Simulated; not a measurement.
What PBE and CCSD(T) cost for AlBSiH4O

AlBSiH4O has 8 atoms, and is taken here as neutral and with spin multiplicity 1. A run at the CCSD(T)/def2-TZVPP level (202 basis functions) needed 50 s, on 2 threads of an Arm Neoverse V2. Every run below took under a minute.

Neighbour distances include: Al–Si 2.64 Å, Si–O 1.67 Å, Al–O 1.73 Å, B–Si 2.03 Å. Single points, run with an electronic-structure code. Settings: def2-TZVPP (202 functions). Hardware for each run: 2 threads of an Arm Neoverse V2.

Method     Energy (hartree)  Correlation energy (hartree)  HOMO–LUMO gap (eV)  Wall time  Notes
PBE-D4     −634.05873        –                             –                   2.3 s
r²SCAN-D4  −634.36184        –                             –                   5.5 s
B3LYP-D4   −634.53145        –                             –                   3.1 s
PBE0-D4    −634.11762        –                             3.49                3.5 s
ωB97M-V    −634.39379        –                             –                   11 s
CCSD(T)    −633.38800        −0.58064                      –                   50 s       12 frozen orbitals

At the same numerical settings on the same kind of machine, r²SCAN-D4 took about 2.4 times as long as PBE-D4, ωB97M-V about 4.5 times and CCSD(T) about 22 times.

The CCSD(T) run was launched with:
    dft run in.yaml --threads 2 --pin off --events-out ev --progress --plain --max-ram 4352MiB

Times are wall-clock times, each measured once on a shared host, where other jobs can slow it. The times of the program are those of a development build of December 2026. Unless noted, its times include a search for a lower state from other starts. Results belong to these settings; their convergence is not shown here.
